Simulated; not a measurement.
# Hf3Si3: results and run times by method

Hf3Si3 has 6 atoms, and is taken here as neutral and with spin multiplicity 3, which need not be its ground state. A run at the CCSD(T)/def2-SVP level (150 basis functions) finished in 3.7 min, on 4 threads of an Arm Neoverse V2, building on an earlier run.

Neighbour distances: Hf–Hf 2.82 to 3.14 Å, Hf–Si 2.55 to 2.61 Å, Si–Si 2.69 Å. Single points, run with an electronic-structure code. Settings: unrestricted; no search from other starts; core potential; started from an earlier run. Each one ran with 4 threads of an Arm Neoverse V2.

| Method | Basis | Energy (hartree) | Correlation energy (hartree) | Wall time | Notes |
| --- | --- | --- | --- | --- | --- |
| BLYP-D4 | def2-TZVP (231 functions) | −1012.40213 | – | 11 s |  |
| PBE-D4 | def2-TZVP (231 functions) | −1012.12881 | – | 9.0 s |  |
| r²SCAN-D4 | def2-TZVP (231 functions) | −1012.44941 | – | 27 s |  |
| PBE0-D4 | def2-TZVP (231 functions) | −1012.06731 | – | 16 s |  |
| r²SCANh-D4 | def2-TZVP (231 functions) | −1012.38366 | – | 34 s |  |
| MP2 | def2-TZVP (231 functions) | −1010.31648 | −1.30775 | 26 s | 15 frozen orbitals |
| CCSD(T) | def2-SVP (150 functions) | −1009.75347 | −1.09270 | 3.7 min | 15 frozen orbitals |

No ratio to PBE-D4/def2-TZVP is drawn for the higher levels, because of different settings or a start from an earlier run. ⟨S²⟩ of the unrestricted determinant reaches 2.86, against 2.00 for a pure spin state. The T1 diagnostic reaches 0.061, so coupled cluster is less dependable here than usual.

The CCSD(T)/def2-SVP run was launched with `dft run in.yaml --threads 4 --pin off --events-out ev --progress --plain --max-ram 4787MiB`.

Each time is the wall time of a single run on a host shared with other jobs, which makes it rough. The program was a development build of December 2026, and later builds may differ in speed. Results belong to these settings; their convergence is not shown here.
